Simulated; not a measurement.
# Timings for W32AsSe63: PBE, HSE06 and more

The system is a supercell of composition W32AsSe63 with a charge of +1 per cell. A run at the HSE06 level (96 atoms, 1×1×1 shifted k mesh) took 4.4 min, on one NVIDIA H100 GPU and 4 threads of an AMD EPYC 7R13 (Zen 3), building on an earlier run.

Cell: 96 atoms, edges of 13.000, 13.000 and 12.826 Å, angles of 90°, 90° and 120°, 19.55 Å³ per atom. Single points with forces, run with an electronic-structure code. Settings: spin-polarised; total moment held. Each run used one NVIDIA H100 GPU and 4 threads of an AMD EPYC 7R13 (Zen 3).

| Method | Basis | k mesh | Gap (eV) | Largest force (eV/Å) | Net moment (μB) | Wall time | Notes |
| --- | --- | --- | --- | --- | --- | --- | --- |
| PBE | PAW (an earlier set), 420 eV | 2×2×2 shifted | none | 0.134 | 2.00 | 94 s | started from an earlier run; also populations, field gradients and analysis of states |
| r²SCAN | PAW (an earlier set), 500 eV | 1×1×1 shifted | 0.04 | 0.475 | 2.00 | 18 s |  |
| HSE06 | PAW (an earlier set), 420 eV | 1×1×1 shifted | – | 0.574 | – | 4.4 min | started from an earlier run; also populations, field gradients and analysis of states |

No ratio to PBE is drawn for r²SCAN or HSE06, since the runs differ in settings. At one k point in this cell, the results of HSE06 may be off.

Times are wall-clock times, each measured once on a shared host, where other jobs can slow it. Other jobs may have used the GPU too. The times of the program are those of a development build of December 2026. With spin, its times can include a search for a lower state. Gaps lie between the cell's highest filled and lowest empty level on the k mesh. The results hold for the settings shown, and need not be converged.
